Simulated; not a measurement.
# ZnH2 at 2 levels of theory: results, times and hardware

The system is a crystal of composition ZnH2. A run at the r²SCAN level (6 atoms, 6×6×10 k mesh) took 5.4 s, on 2 threads of an Arm Neoverse V1. Every run below took under ten seconds.

Cell: 6 atoms, space group P4_2/mnm, edges of 4.331, 4.331 and 2.713 Å, angles of 90°, 8.48 Å³ per atom. Single points with forces, stress and bands on a path, run with an electronic-structure code. Settings: a 6×6×10 k mesh; no spin polarisation. Each run used 2 threads of an Arm Neoverse V1.
- PBE (plane waves to 420 eV with PAW): 2.5 s; gap 1.07 eV, pressure 2.7 GPa, largest force 0.037 eV/Å
- r²SCAN (plane waves to 500 eV with PAW): 5.4 s; gap 1.49 eV, pressure 0.0 GPa, largest force 0.001 eV/Å

No ratio is drawn from the two times, since the runs differ in settings.

The r²SCAN run was launched with `dft run input.yaml --threads 2 --pin off --max-ram 3686MiB --backend cpu --events-out ev --progress --plain --runs-dir out`.

Times are wall-clock times, each measured once on a host shared with other jobs, which makes it rough. The times of the program are those of a development build of December 2026. Gaps are read on the k mesh, which can miss the band edges. The results hold for the settings shown, and need not be converged.
